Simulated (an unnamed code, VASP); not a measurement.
# How long does HSE06 take for InBAs2?

The system is a crystal of composition InBAs2. A run at the HSE06 level (4 atoms, 5×5×5 k mesh) took 39 min in VASP, with 1 MPI rank on an AMD EPYC (Zen 5).

Cell: 4 atoms, space group P-4m2, edges of 3.758, 3.758 and 5.760 Å, angles of 90°, 20.33 Å³ per atom. Single points with forces and stress, computed with VASP 6.6.1. Settings: no spin polarisation. Each one ran with 1 MPI rank on an AMD EPYC (Zen 5).

| Method | Basis | k mesh | Gap (eV) | Pressure (GPa) | Largest force (eV/Å) | Wall time | Notes |
| --- | --- | --- | --- | --- | --- | --- | --- |
| PBE | PAW (As, B, In_d), 500 eV | 6×6×4 shifted | 0.38 | 2.1 | 0.173 | 24 s | also fields on a grid |
| r²SCAN | PAW (As, B, In_d), 550 eV | 6×6×4 | 0.07 | 0.0 | 0.007 | 2.2 min |  |
| HSE06 | PAW (As, B, In_d), 420 eV | 5×5×5 | 0.51 | −0.8 | 0.029 | 39 min |  |

No ratio to PBE is drawn for r²SCAN or HSE06, since the runs differ in settings. The times of r²SCAN and HSE06 include a first step with PBE, which took 26 s and 14 s.

Starting cell: 8 atoms, space group P-4m2, edges of 3.796, 3.796 and 11.544 Å, angles of 90°, 20.79 Å³ per atom. Relaxation of cell and atoms, computed with the unnamed code. Settings: plane waves to 500 eV with PAW; a 6×6×2 k mesh; no spin polarisation; r²SCAN. Result: relaxed volume 20.31 Å³/atom, gap 0.04 eV.

Each step of the HSE06 run was launched with `mpirun -np 1 vasp_std > vasp.out`.

Times are wall-clock times, each measured once on a shared host, where other jobs can slow it. The unnamed code was a development build of December 2026. Gaps are read on the k mesh, which can miss the band edges. Results belong to these settings; their convergence is not shown here.
